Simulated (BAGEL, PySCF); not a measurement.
# How long does MP2 take for C2H6OS?

C2H6OS (SMILES COCS) has 10 atoms, and is taken here as neutral and with spin multiplicity 3, which need not be its ground state. A run at the MP2/aug-pc-1 level (150 basis functions) finished in 42 s in PySCF, on 1 thread of an Arm Neoverse V1. Every run below took under a minute.

Neighbour distances: C–S 1.79 Å, C–O 1.40 Å, S–H 1.34 Å, C–H 1.09 to 1.10 Å. Single point, computed with PySCF 2.14.0. Settings: aug-pc-1 (150 functions); unrestricted. MP2 (8 frozen orbitals) took 42 s on 1 thread of an Arm Neoverse V1. Result: energy −551.98684 hartree, correlation energy −0.61559 hartree.

The geometry is the same as above. Single point, computed with BAGEL 1.2.2. Settings: 6-31G* (72 functions); restricted open-shell; density fitting with qzvpp-jkfit. HF took 2.9 s on 1 thread of an Arm Neoverse V2. Result: energy −551.36345 hartree, dipole 2.59 D.

The MP2/aug-pc-1 run was launched with `OMP_NUM_THREADS=1 python input.py`.

Each time is the wall time of a single run on a host shared with other jobs, which makes it rough. The results hold for the settings shown, and need not be converged.
